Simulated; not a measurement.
# What PBE and CCSD(T) cost for Al5H6

Al5H6 has 11 atoms, and is taken here with a charge of +1 and with spin multiplicity 1. A run at the CCSD(T)/def2-TZVPP level (294 basis functions) needed 6.7 min, on 4 threads of an AMD EPYC 7B13 (Zen 3), building on an earlier run. Every run below took under ten minutes.

Neighbour distances: Al–Al 2.53 to 3.00 Å, Al–H 1.57 to 1.76 Å. Single points, run with an electronic-structure code. Hardware for each run: 4 threads of an AMD EPYC 7B13 (Zen 3).

| Method | Basis | Energy (hartree) | Correlation energy (hartree) | HOMO–LUMO gap (eV) | Wall time | Notes |
| --- | --- | --- | --- | --- | --- | --- |
| PBE-D4 | def2-TZVP (221 functions) | −1214.84322 | – | 2.25 | 3.4 s | no search from other starts; started from an earlier run; also forces |
| B97M-V | def2-TZVP (221 functions) | −1215.25361 | – | 2.60 | 9.0 s | no search from other starts; started from an earlier run |
| r²SCAN-D4 | def2-TZVP (221 functions) | −1215.38305 | – | 2.53 | 5.5 s | no search from other starts; started from an earlier run |
| HF | STO-3G (51 functions) | −1198.26261 | – | 9.99 | 0.30 s | no search from other starts |
| LC-ωPBE | def2-TZVP (221 functions) | −1215.07170 | – | 7.74 | 4.1 s | no search from other starts; started from an earlier run |
| PBE0-D4 | def2-TZVP (221 functions) | −1214.95414 | – | 3.75 | 5.5 s | no search from other starts; started from an earlier run |
| r²SCAN0-D4 | def2-TZVP (221 functions) | −1215.35561 | – | 3.89 | 6.5 s | no search from other starts; started from an earlier run |
| MP2 | def2-TZVP (221 functions) | −1213.21184 | −0.38822 | – | 3.1 s | 25 frozen orbitals; no search from other starts; started from an earlier run |
| RPA@HF | cc-pVTZ-DK (254 functions) | −1215.55777 | −0.54244 | – | 6.5 s | 25 frozen orbitals |
| CCSD(T) | def2-TZVPP (294 functions) | −1213.31787 | −0.49291 | – | 6.7 min | 25 frozen orbitals; no search from other starts; started from an earlier run |

No ratio to PBE-D4/def2-TZVP is drawn for the higher levels, since the runs differ in settings.

The CCSD(T)/def2-TZVPP run was launched with `dft run in.yaml --threads 4 --pin off --events-out ev --progress --plain --max-ram 4787MiB`.

Each time is the wall time of a single run on a shared host, where other jobs can slow it. The times of the program are those of a development build of December 2026. Unless noted, its times include a search for a lower state from other starts. The results hold for the settings shown, and need not be converged.
